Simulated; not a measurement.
# The cost of calculations on P5

P5 has 5 atoms, and is taken here with a charge of +1 and with spin multiplicity 1. A run at the CCSD(T)/def2-TZVPP level (210 basis functions) took 26 s, on 4 threads of an Arm Neoverse V2, building on an earlier run. Every run below took under a minute.

Neighbour distances: P–P 2.22 to 2.35 Å. Single points, computed with an electronic-structure code. Settings: no search from other starts. Hardware for each run: 4 threads of an Arm Neoverse V2.

| Method | Basis | Energy (hartree) | Correlation energy (hartree) | HOMO–LUMO gap (eV) | Wall time | Notes |
| --- | --- | --- | --- | --- | --- | --- |
| PBE-D4 | def2-TZVP (185 functions) | −1705.84263 | – | 2.58 | 1.4 s | started from an earlier run |
| r²SCAN-D4 | def2-TZVP (185 functions) | −1706.46437 | – | 2.81 | 3.2 s | started from an earlier run |
| HF | 6-31G (65 functions) | −1703.05180 | – | 9.54 | 0.25 s |  |
| B3LYP-D4 | 6-31G (65 functions) | −1706.30049 | – | 3.92 | 0.60 s |  |
| PBE0-D4 | def2-TZVP (185 functions) | −1705.96256 | – | 4.34 | 2.5 s | started from an earlier run |
| PBE-QIDH | def2-TZVP (185 functions) | −1705.50766 | – | – | 3.7 s | 25 frozen orbitals; started from an earlier run |
| MP2 | def2-TZVP (185 functions) | −1704.20295 | −0.70448 | – | 1.6 s | 25 frozen orbitals; started from an earlier run |
| RPA@PBE | def2-TZVP (185 functions) | −1704.57403 | −1.14427 | – | 2.6 s | 25 frozen orbitals; started from an earlier run |
| CCSD(T) | def2-TZVPP (210 functions) | −1704.29143 | −0.79261 | – | 26 s | 25 frozen orbitals; started from an earlier run |

No ratio to PBE-D4/def2-TZVP is drawn for the higher levels, because of different settings or a start from an earlier run.

The CCSD(T)/def2-TZVPP run was launched with `dft run in.yaml --threads 4 --pin off --events-out ev --progress --plain --max-ram 8704MiB`.

Each time is the wall time of a single run on a shared host, where other jobs can slow it. The program was a development build of December 2026, and later builds may differ in speed. The results hold for the settings shown, and need not be converged.
